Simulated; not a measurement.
# What PBE and HSE06 cost for Li2PbGeS4

The system is a crystal of composition Li2PbGeS4. A run at the HSE06 level (8 atoms, 4×4×4 k mesh) took 92 s, on 4 threads of an Intel Xeon 6975P-C (Granite Rapids). Every run below took under five minutes.

Cell: 8 atoms, space group I-42m, edges of 6.065 Å, angles of 115°, 115° and 98.9°, 20.94 Å³ per atom. Single points with forces and stress, run with an electronic-structure code. Settings: no spin polarisation.
- PBE (plane waves to 420 eV with PAW; 6×6×6 mesh; also bands on a path): 5.0 s on 4 threads of an Intel Xeon 6975P-C (Granite Rapids); gap 2.32 eV, pressure 1.3 GPa, largest force 0.281 eV/Å
- r²SCAN (plane waves to 500 eV with PAW; 4×4×4 mesh): 7.9 s on 2 threads of an Arm Neoverse V2; gap 2.69 eV, pressure 0.0 GPa, largest force 0.001 eV/Å
- HSE06 (plane waves to 420 eV with PAW; 4×4×4 mesh; also bands on a path and fields on a grid): 92 s on 4 threads of an Intel Xeon 6975P-C (Granite Rapids); gap 3.14 eV, pressure −0.2 GPa, largest force 0.030 eV/Å
- PBE0 (plane waves to 420 eV with PAW; 4×4×4 mesh; also bands on a path and fields on a grid): 93 s on 4 threads of an Intel Xeon 6975P-C (Granite Rapids); gap 3.81 eV, pressure −0.3 GPa, largest force 0.045 eV/Å

No ratio to PBE is drawn for r²SCAN, HSE06 or PBE0, since the runs differ in hardware or settings.

Starting cell: 8 atoms, space group I-42m, edges of 6.111 Å, angles of 115.3°, 115.3° and 98.4°, 21.36 Å³ per atom. Relaxation of cell and atoms, computed with an electronic-structure code. Settings: plane waves to 500 eV with PAW; a 6×6×6 k mesh; no spin polarisation. r²SCAN took 21 s on 4 threads of an Intel Xeon 6975P-C (Granite Rapids). Result: relaxed volume 20.94 Å³/atom, gap 2.70 eV.

The HSE06 run was launched with `dft run input.yaml --threads 4 --pin off --max-ram 5529MiB --backend cpu --events-out ev --progress --plain --runs-dir out`.

Times are wall-clock times, each measured once on a host shared with other jobs, which makes it rough. The program was a development build of December 2026, and later builds may differ in speed. Gaps are read on the k mesh, which can miss the band edges. Results belong to these settings; their convergence is not shown here.
